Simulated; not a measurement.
The cost of calculations on CFGe

CFGe has 3 atoms, and is taken here as neutral and with spin multiplicity 2. A run at the CCSDT(Q)/cc-pVDZ level (55 basis functions) finished in 2.4 min, on 1 thread of an Arm Neoverse V1.

Neighbour distances: Ge–C 2.00 Å, C–F 1.30 Å. Single points, computed with an electronic-structure code.

Method    Basis                       Energy (hartree)  Correlation energy (hartree)  Dipole (D)  Wall time  Hardware                                            Notes
BLYP      cc-pVDZ (55 functions)      −2214.82369       –                             –           14 s       1 thread, Arm Neoverse V1                           unrestricted
PBE       cc-pVDZ (55 functions)      −2214.32056       –                             –           15 s       1 thread, Arm Neoverse V1                           unrestricted
B97M-V    cc-pVDZ (55 functions)      −2214.33630       –                             –           64 s       1 thread, Arm Neoverse V1                           unrestricted
r²SCAN    cc-pVDZ (55 functions)      −2214.69354       –                             0.92        57 s       1 thread, Arm Neoverse V1                           unrestricted; also forces
HF        cc-pVDZ (55 functions)      −2212.51710       –                             –           7.0 s      1 thread, Arm Neoverse V1                           unrestricted
B3LYP     cc-pVDZ (55 functions)      −2214.81402       –                             –           20 s       1 thread, Arm Neoverse V1                           unrestricted
PBE0      cc-pVDZ (55 functions)      −2214.36178       –                             1.17        18 s       1 thread, Arm Neoverse V1                           unrestricted; also forces
ωB97M-V   cc-pVDZ (55 functions)      −2214.61473       –                             1.25        58 s       1 thread, Arm Neoverse V1                           unrestricted; also forces
B2PLYP    cc-pVDZ (55 functions)      −2214.23495       –                             –           35 s       1 thread, Arm Neoverse V1                           16 frozen orbitals; unrestricted
RPA@PBE   cc-pVDZ (55 functions)      −2213.04444       −0.60699                      –           16 s       1 thread, Arm Neoverse V1                           16 frozen orbitals; unrestricted
CCSD(T)   def2-TZVPP (110 functions)  −2213.08345       −0.51877                      –           16 s       1 × NVIDIA H100 + 2 threads, AMD EPYC 7R13 (Zen 3)  16 frozen orbitals; restricted open-shell
CCSDT(Q)  cc-pVDZ (55 functions)      −2212.90342       −0.38631                      –           2.4 min    1 thread, Arm Neoverse V1                           16 frozen orbitals; unrestricted

No ratio to PBE/cc-pVDZ is drawn for the higher levels, because of different hardware or settings or searches for a lower state. ⟨S²⟩ of the unrestricted determinant reaches 1.59, against 0.75 for a pure spin state. The T1 diagnostic reaches 0.089, so coupled cluster is less dependable here than usual.

The CCSDT(Q)/cc-pVDZ run was launched with:
    dft run in.yaml --threads 1 --pin off --events-out ev --progress --plain --max-ram 2393MiB

Each time is the wall time of a single run on a shared host, where other jobs can slow it. Other jobs may have used the GPU too. The times of the program are those of a development build of December 2026. Unless noted, its times include a search for a lower state from other starts. The results hold for the settings shown, and need not be converged.
